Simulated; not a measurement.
# MgAlH2S at 6 levels of theory: results, times and hardware

MgAlH2S has 5 atoms, and is taken here as neutral and with spin multiplicity 2. A run at the CCSD(T)/def2-TZVPP level (144 basis functions) took 30 s, on 2 threads of an Arm Neoverse V1.

Neighbour distances: Al–S 2.21 Å, Mg–Al 2.82 Å, S–H 1.34 Å, Al–H 1.60 Å. Single points, run with an electronic-structure code. Settings: def2-TZVPP (144 functions); unrestricted. Each run used 2 threads of an Arm Neoverse V1.
- PBE-D4: 6.5 s; energy −841.49821 hartree
- r²SCAN-D4: 20 s; energy −841.84479 hartree
- B3LYP-D4: 4.9 s; energy −841.99769 hartree
- PBE0-D4: 4.7 s; energy −841.57259 hartree
- ωB97M-V: 18 s; energy −841.86652 hartree
- CCSD(T) (11 frozen orbitals): 30 s; energy −840.75307 hartree, correlation energy −0.48797 hartree

No ratio to PBE-D4 is drawn for the higher levels, because of different settings or searches for a lower state.

The CCSD(T) run was launched with `dft run in.yaml --threads 2 --pin off --events-out ev --progress --plain --max-ram 4352MiB`.

Each time is the wall time of a single run on a shared host, where other jobs can slow it. The program was a development build of December 2026, and later builds may differ in speed. Unless noted, its times include a search for a lower state from other starts. Results belong to these settings; their convergence is not shown here.
